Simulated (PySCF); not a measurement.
Timings for C5H5F2Pm: HF and TPSS

C5H5F2Pm has 13 atoms, and is taken here as neutral and with spin multiplicity 1. A run at the TPSS level (156 basis functions) took 20 s in PySCF, on 4 threads of an Intel Xeon at 2.7 GHz, building on an earlier run. Every run below took under a minute.

Neighbour distances: Pm–F 2.08 Å, Pm–C 2.75 to 2.76 Å, C–C 1.41 to 1.42 Å, C–H 1.09 Å. Single points with forces, computed with PySCF 2.14.0. Settings: Pm lcecp-1-SVP with ECP50, C def2-SVP, H def2-SVP, F def2-SVP (156 functions); density fitting; 4 f electrons in the core, outside the multiplicity; started from an earlier run. Each one ran with 4 threads of an Intel Xeon at 2.7 GHz.

Method  Energy (hartree)  HOMO–LUMO gap (eV)  Dipole (D)  Wall time
TPSS    −427.30623        3.55                1.64        20 s
HF      −424.68959        9.67                2.18        5.9 s

No ratio is drawn from the two times, because of a start from an earlier run.

The TPSS run was launched with:
    OMP_NUM_THREADS=4 python run.py

Each time is the wall time of a single run on a shared host, where other jobs can slow it. Results belong to these settings; their convergence is not shown here.
